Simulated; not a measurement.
# How long does CCSD(T) take for C3HGe?

C3HGe has 5 atoms, and is taken here with a charge of −1 and with spin multiplicity 1. A run at the CCSD(T)/def2-SVPD level (106 basis functions) finished in 9.9 s, on 2 threads of an Arm Neoverse V1. Every run below took under a minute.

Neighbour distances: Ge–C 1.82 to 2.20 Å, C–C 1.27 to 1.43 Å, C–H 1.09 Å. Single points, computed with an electronic-structure code. Each one ran with 2 threads of an Arm Neoverse V1.

| Method | Basis | Energy (hartree) | Correlation energy (hartree) | HOMO–LUMO gap (eV) | Wall time | Notes |
| --- | --- | --- | --- | --- | --- | --- |
| PBE0 | def2-TZVPD (174 functions) | −2191.43424 | – | 3.24 | 3.9 s | also forces |
| MP2 | def2-TZVPPD (182 functions) | −2190.14800 | −0.70975 | – | 4.5 s | 12 frozen orbitals |
| CCSD(T) | def2-SVPD (106 functions) | −2189.71289 | −0.66676 | – | 9.9 s | 12 frozen orbitals |

No ratio to PBE0/def2-TZVPD is drawn for MP2/def2-TZVPPD or CCSD(T)/def2-SVPD, since the runs differ in settings.

Another geometry was used too. Neighbour distances: Ge–C 1.81 to 2.17 Å, C–C 1.26 to 1.45 Å, C–H 1.09 Å. Single point, run with an electronic-structure code. Settings: def2-SVPD (106 functions); no search from other starts. r²SCAN-D4 took 1.8 s on 2 threads of an Arm Neoverse V1. Result: energy −2191.37928 hartree.

The CCSD(T)/def2-SVPD run was launched with `dft run input.yaml --threads 2 --pin off --max-ram 4350MiB --events-out events.jsonl --progress --plain --runs-dir runs`.

Times are wall-clock times, each measured once on a host shared with other jobs, which makes it rough. The times of the program are those of a development build of December 2026. Unless noted, its times include a search for a lower state from other starts. Results belong to these settings; their convergence is not shown here.
